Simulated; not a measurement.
# How long does CCSD take for P2H4?

P2H4 has 6 atoms, and is taken here as neutral and with spin multiplicity 1. A run at the CCSD/def2-SVP level (56 basis functions) finished in 15 s, on 1 thread of an Intel Xeon at 2.5 GHz.

Neighbour distances: P–H 1.42 to 1.43 Å. No bond of normal length joins PH2 and PH2, which come within 3.02 Å. Single points, run with an electronic-structure code. Settings: unrestricted. Each run used 1 thread of an Intel Xeon at 2.5 GHz.

| Method | Basis | Energy (hartree) | Correlation energy (hartree) | Dipole (D) | Wall time | Notes |
| --- | --- | --- | --- | --- | --- | --- |
| PBE | cc-pVDZ (56 functions) | −684.67267 | – | – | 8.5 s |  |
| revPBE | cc-pVDZ (56 functions) | −684.87531 | – | – | 16 s |  |
| r²SCAN | cc-pVDZ (56 functions) | −684.94805 | – | 1.08 | 16 s | also forces |
| HF | cc-pVDZ (56 functions) | −683.73207 | – | – | 5.5 s |  |
| B3LYP | cc-pVDZ (56 functions) | −685.04514 | – | – | 10 s |  |
| PBE0 | cc-pVDZ (56 functions) | −684.73968 | – | 1.02 | 10 s | also forces |
| r²SCANh | cc-pVDZ (56 functions) | −684.94561 | – | – | 18 s |  |
| B2PLYP | cc-pVDZ (56 functions) | −684.72673 | – | – | 12 s | 10 frozen orbitals |
| MP2 | def2-SVP (56 functions) | −683.73297 | −0.21711 | – | 5.5 s | 10 frozen orbitals; also forces |
| RPA@PBE | cc-pVDZ (56 functions) | −684.15884 | −0.44988 | – | 11 s | 10 frozen orbitals |
| CCSD | def2-SVP (56 functions) | −683.78359 | −0.26773 | – | 15 s | 10 frozen orbitals; no search from other starts; also forces |

No ratio to PBE/cc-pVDZ is drawn for the higher levels, because of different settings or searches for a lower state. ⟨S²⟩ of the unrestricted determinant reaches 1.03, against 0.00 for a pure spin state.

The CCSD/def2-SVP run was launched with `dft run in.yaml --threads 1 --pin off --events-out ev --progress --plain --max-ram 2393MiB`.

Each time is the wall time of a single run on a host shared with other jobs, which makes it rough. The program was a development build of December 2026, and later builds may differ in speed. Unless noted, its times include a search for a lower state from other starts. The results hold for the settings shown, and need not be converged.
